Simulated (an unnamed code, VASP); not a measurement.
# The cost of calculations on K2GeTe3

The system is a crystal of composition K2GeTe3. A relaxation of cell and atoms at the r²SCAN+rVV10 level (6 atoms, 6×6×2 k mesh) finished in 42 min in VASP, with 1 MPI rank on an AMD EPYC (Zen 5).

Starting cell: 6 atoms, space group P-3m1, edges of 4.094, 4.094 and 13.484 Å, angles of 90°, 90° and 120°, 32.62 Å³ per atom. Relaxation of cell and atoms, computed with VASP 6.6.1. Settings: plane waves to 550 eV with PAW (Ge_d, K_sv, Te); a 6×6×2 k mesh; no spin polarisation. r²SCAN+rVV10 took 42 min with 1 MPI rank on an AMD EPYC (Zen 5). Result: relaxed volume 33.38 Å³/atom, no gap.

The time of r²SCAN+rVV10 includes a first relaxation with PBE, which took 9.0 min.

Starting cell: 6 atoms, space group P-3m1, edges of 4.631, 4.631 and 11.455 Å, angles of 90°, 90° and 120°, 35.46 Å³ per atom. Relaxation of cell and atoms, run with the unnamed code. Settings: plane waves to 420 eV with PAW; a 6×6×2 k mesh; no spin polarisation; PBEsol. Result: relaxed volume 32.62 Å³/atom, no gap.

Each step of the r²SCAN+rVV10 run was launched with `mpirun -np 1 vasp_std > vasp.out`.

Times are wall-clock times, each measured once on a shared host, where other jobs can slow it. The unnamed code was a development build of December 2026. The results hold for the settings shown, and need not be converged.
